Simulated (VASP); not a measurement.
# The cost of calculations on NbTe7

The system is a crystal of composition NbTe7. A run at the r²SCAN level (8 atoms, 6×6×6 k mesh) took 39 min in VASP, with 1 MPI rank on an AMD EPYC (Zen 4).

Cell: 8 atoms, space group P6/mmm, edges of 8.847, 8.847 and 5.393 Å, angles of 90°, 90° and 120°, 45.70 Å³ per atom. Single points with forces and stress, run with VASP 6.6.1. Settings: a 6×6×6 k mesh; no spin polarisation.
- PBE (plane waves to 500 eV with PAW (Nb_sv, Te)): 9.6 min with 1 MPI rank on an Intel Xeon; no gap, pressure 0.0 GPa, largest force 0.005 eV/Å
- r²SCAN (plane waves to 550 eV with PAW (Nb_sv, Te)): 39 min with 1 MPI rank on an AMD EPYC (Zen 4); no gap, pressure −0.5 GPa, largest force 0.156 eV/Å

No ratio is drawn from the two times, since the runs differ in hardware and settings. The time of r²SCAN includes a first step with PBE, which took 8.7 min.

Each step of the r²SCAN run was launched with `mpirun -np 1 vasp_std > vasp.out`.

Times are wall-clock times, each measured once on a host shared with other jobs, which makes it rough. The results hold for the settings shown, and need not be converged.
